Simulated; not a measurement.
# Sr31GeO32: results and run times by method

The system is a supercell of composition Sr31GeO32. A run at the HSE06 level (64 atoms, 1×1×1 shifted k mesh) finished in 15 s, on one NVIDIA GB200 GPU and 8 threads of an Arm Neoverse V2. Every run below took under a minute.

Cell: 64 atoms, edges of 10.245 Å, angles of 90°, 16.80 Å³ per atom. Single point with forces, populations and analysis of states, computed with an electronic-structure code. Settings: plane waves to 420 eV with PAW; a 1×1×1 shifted k mesh; no spin polarisation; symmetry off. HSE06 took 15 s on one NVIDIA GB200 GPU and 8 threads of an Arm Neoverse V2. Result: gap 3.93 eV, largest force 0.274 eV/Å.

Starting cell: 64 atoms, edges of 10.245 Å, angles of 90°, 16.80 Å³ per atom. Its atoms' positions may differ from those above. Relaxation of the atoms, computed with an electronic-structure code. Further output: populations. Settings: plane waves to 420 eV with PAW; a 1×1×1 shifted k mesh; no spin polarisation; symmetry off. PBEsol took 6.2 s on one NVIDIA GB200 GPU and 8 threads of an Arm Neoverse V2. Result: gap 2.71 eV.

The HSE06 run was launched with `dft run in.yaml --threads 8 --pin off --max-ram 118750MiB --runs-dir r --events-out ev --progress --plain --backend cuda --devices 0, --max-vram 170GiB`.

Each time is the wall time of a single run on a host shared with other jobs, which makes it rough. Other jobs may have used the GPU too. The times of the program are those of a development build of December 2026. Gaps lie between the cell's highest filled and lowest empty level on the k mesh. Results belong to these settings; their convergence is not shown here.
